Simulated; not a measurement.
Timings for C5: BLYP, RPA@PBE and more

C5 has 5 atoms, and is taken here with a charge of +1 and with spin multiplicity 2. A run at the RPA@PBE/def2-TZVP level (155 basis functions) finished in 3.1 s, on 4 threads of an Arm Neoverse V2, building on an earlier run. Every run below took under a minute.

Neighbour distances: C–C 1.29 to 1.30 Å. Single points, run with an electronic-structure code. Settings: unrestricted; no search from other starts. Each run used 4 threads of an Arm Neoverse V2.

Method     Basis                      Energy (hartree)  Correlation energy (hartree)  Wall time  Notes
BLYP-D4    def2-TZVP (155 functions)  −189.85032        –                             3.0 s      started from an earlier run
revPBE-D4  def2-TZVP (155 functions)  −189.84780        –                             4.2 s      started from an earlier run
B97M-V     def2-TZVP (155 functions)  −189.87960        –                             5.5 s      started from an earlier run
r²SCAN-D4  def2-TZVP (155 functions)  −189.75392        –                             19 s       started from an earlier run
HF         def2-TZVP (155 functions)  −188.76893        –                             2.0 s      started from an earlier run
B3LYP-D4   6-31G (45 functions)       −189.76094        –                             0.75 s
PBE0-D4    def2-TZVP (155 functions)  −189.61658        –                             3.7 s      started from an earlier run
B2PLYP     def2-TZVP (155 functions)  −189.68845        –                             3.2 s      5 frozen orbitals; started from an earlier run
MP2        def2-TZVP (155 functions)  −189.30849        −0.53955                      1.8 s      5 frozen orbitals; started from an earlier run
RPA@PBE    def2-TZVP (155 functions)  −189.75088        −1.19849                      3.1 s      5 frozen orbitals; started from an earlier run

No ratio to BLYP-D4/def2-TZVP is drawn for the higher levels, because of different settings or a start from an earlier run. ⟨S²⟩ of the unrestricted determinant reaches 2.42, against 0.75 for a pure spin state.

The RPA@PBE/def2-TZVP run was launched with:
    dft run in.yaml --threads 4 --pin off --events-out ev --progress --plain --max-ram 3916MiB

Times are wall-clock times, each measured once on a shared host, where other jobs can slow it. The times of the program are those of a development build of December 2026. The results hold for the settings shown, and need not be converged.
